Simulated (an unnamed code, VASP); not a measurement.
# How long does HSE06 take for CrSi2P4?

The system is a slab of composition CrSi2P4. A run at the HSE06 level (7 atoms, 6×6×1 k mesh) finished in 3.3 min in the unnamed code, on 4 threads of an Arm Neoverse V2.

Cell: 7 atoms, edges of 3.414, 3.414 and 41.982 Å, angles of 90°, 90° and 120°. Single points with forces, stress and bands on a path, computed with the unnamed code. Settings: no spin polarisation. Each run used 4 threads of an Arm Neoverse V2.

| Method | Basis | k mesh | Gap (eV) | Largest force (eV/Å) | Wall time | Notes |
| --- | --- | --- | --- | --- | --- | --- |
| PBE | PAW, 420 eV | 12×12×1 | 0.23 | 0.297 | 13 s | also fields on a grid |
| r²SCAN | PAW, 500 eV | 12×12×1 | 0.29 | 0.001 | 24 s | also fields on a grid |
| HSE06 | PAW, 420 eV | 6×6×1 | 0.61 | 0.186 | 3.3 min | also fields on a grid |
| PBE0 | PAW, 420 eV | 6×6×1 | 1.21 | 0.187 | 3.3 min |  |

No ratio to PBE is drawn for r²SCAN, HSE06 or PBE0, since the runs differ in settings.

The cell is the same as above. Single points with forces, stress and fields on a grid, run with VASP 6.6.1. Settings: no spin polarisation.

| Method | Basis | k mesh | Gap (eV) | Largest force (eV/Å) |
| --- | --- | --- | --- | --- |
| PBE | PAW (Cr_pv, P, Si), 400 eV | 12×12×1 | 0.23 | 0.268 |
| r²SCAN | PAW (Cr_pv, P, Si), 440 eV | 12×12×1 | 0.30 | 0.073 |
| PBE0 | PAW (Cr_pv, P, Si), 400 eV | 6×6×1 | 1.21 | 0.182 |

Another structure of this composition, at the start: 7 atoms, edges of 3.421, 3.421 and 41.982 Å, angles of 90°, 90° and 120°. Relaxation of the atoms and part of the cell, run with the unnamed code. Further output: fields on a grid. Settings: plane waves to 500 eV with PAW; a 12×12×1 k mesh; no spin polarisation. r²SCAN took 79 s on 4 threads of an Arm Neoverse V2. Result: gap 0.29 eV.

The HSE06 run was launched with `dft run input.yaml --threads 4 --pin off --max-ram 5529MiB --backend cpu --events-out ev --progress --plain --runs-dir out`.

Each time is the wall time of a single run on a shared host, where other jobs can slow it. The unnamed code was a development build of December 2026, and later builds may differ in speed. Gaps lie between the cell's highest filled and lowest empty level on the k mesh. Results belong to these settings; their convergence is not shown here.
